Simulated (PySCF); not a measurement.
What ωB97X-D and PBE0 cost for Si4N6H6Cl4

Si4N6H6Cl4 has 20 atoms, and is taken here as neutral and with spin multiplicity 1. An NMR calculation at the PBE0/pcSseg-1 level (324 basis functions) took 68 s in PySCF, on 2 threads of an Intel Xeon 6975P-C (Granite Rapids). Every run below took under five minutes.

Neighbour distances: Si–Cl 2.05 Å, Si–N 1.73 to 1.76 Å, N–H 1.02 Å. NMR calculations, computed with PySCF 2.14.0 (with in-house routines). Settings: pcSseg-1 (324 functions); density fitting. Each run used 2 threads of an Intel Xeon 6975P-C (Granite Rapids).

Method   Mean H shielding (ppm)  HOMO–LUMO gap (eV)  Wall time  Notes
PBE0     29.90                   7.17                68 s       also field gradients and fields on a grid
ωB97X-D  30.08                   10.89               75 s

No cost ratio is given, since the runs differ in settings.

Each time is the wall time of a single run on a host shared with other jobs, which makes it rough. The results hold for the settings shown, and need not be converged.
